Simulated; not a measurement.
# The cost of calculations on MgPNH6O5

The system is a periodic cell of composition MgPNH6O5. A relaxation of cell and atoms at the r²SCAN level (28 atoms, 4×4×6 k mesh) finished in 3.6 min, on 8 threads of an AMD EPYC 7R43 (Zen 3). Every run below took under five minutes.

Starting cell: 28 atoms, space group Pmn2_1, edges of 5.612, 8.818 and 4.756 Å, angles of 90°, 8.41 Å³ per atom. Relaxations of cell and atoms, computed with an electronic-structure code. Settings: a 4×4×6 k mesh; no spin polarisation. Each run used 8 threads of an AMD EPYC 7R43 (Zen 3).
- PBE (plane waves to 420 eV with PAW): 3.6 min; relaxed volume 8.74 Å³/atom, gap 4.85 eV
- PBEsol (plane waves to 420 eV with PAW): 3.5 min; relaxed volume 8.38 Å³/atom, gap 5.04 eV
- r²SCAN (plane waves to 500 eV with PAW): 3.6 min; relaxed volume 8.36 Å³/atom, gap 5.67 eV

No ratio to PBE is drawn for r²SCAN, since the runs differ in settings.

The r²SCAN run was launched with `dft run input.yaml --threads 8 --pin off --max-ram 22528MiB --backend cpu --events-out ev --progress --plain --runs-dir out`.

Each time is the wall time of a single run on a shared host, where other jobs can slow it. The program was a development build of December 2026, and later builds may differ in speed. Gaps are read on the k mesh, which can miss the band edges. The results hold for the settings shown, and need not be converged.
